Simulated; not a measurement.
# Si47C47F at 3 levels of theory: results, times and hardware

The system is a supercell of composition Si47C47F with a charge of +1 per cell. A run at the HSE06 level (95 atoms, 1×1×1 shifted k mesh) needed 9.9 min, on 8 threads of an Arm Neoverse V1, building on an earlier run.

Cell: 95 atoms, edges of 10.718, 10.718 and 10.129 Å, angles of 90°, 90° and 120°, 10.61 Å³ per atom. Single points with forces, computed with an electronic-structure code. Settings: spin-polarised; total moment held.
- PBE (plane waves to 420 eV with PAW (an earlier set); 2×2×2 shifted mesh; started from an earlier run; also populations, field gradients and analysis of states): 2.1 min on 8 threads of an Arm Neoverse V1; gap 0.83 eV, largest force 0.050 eV/Å, net moment 2.00 μB
- r²SCAN (plane waves to 500 eV with PAW (an earlier set); 1×1×1 shifted mesh): 70 s on 8 threads of an Arm Neoverse V1; gap 1.28 eV, largest force 0.259 eV/Å, net moment 2.00 μB
- HSE06 (plane waves to 420 eV with PAW (an earlier set); 1×1×1 shifted mesh; started from an earlier run; also populations, field gradients and analysis of states): 9.9 min on 8 threads of an Arm Neoverse V1; gap 1.66 eV, largest force 0.322 eV/Å, net moment 2.00 μB
- HSE06 (plane waves to 420 eV with PAW (an earlier set); 1×1×1 shifted mesh; started from an earlier run; also populations, field gradients and analysis of states): 40 s on one NVIDIA H100 GPU and 4 threads of an AMD EPYC 7R13 (Zen 3); gap 1.66 eV, largest force 0.322 eV/Å, net moment 2.00 μB

No ratio to PBE is drawn for r²SCAN, HSE06 (CPU) or HSE06 (GPU), since the runs differ in hardware or settings. At one k point in this cell, the results of HSE06 (CPU) and HSE06 (GPU) may be off.

The HSE06 (CPU) run was launched with `dft run input.yaml --threads 8 --pin off --max-ram 18841MiB --backend cpu --events-out ev --progress --plain --runs-dir out`.

Each time is the wall time of a single run on a shared host, where other jobs can slow it. Other jobs may have used the GPU too. The program was a development build of December 2026, and later builds may differ in speed. With spin, its times can include a search for a lower state. Gaps lie between the cell's highest filled and lowest empty level on the k mesh. The results hold for the settings shown, and need not be converged.
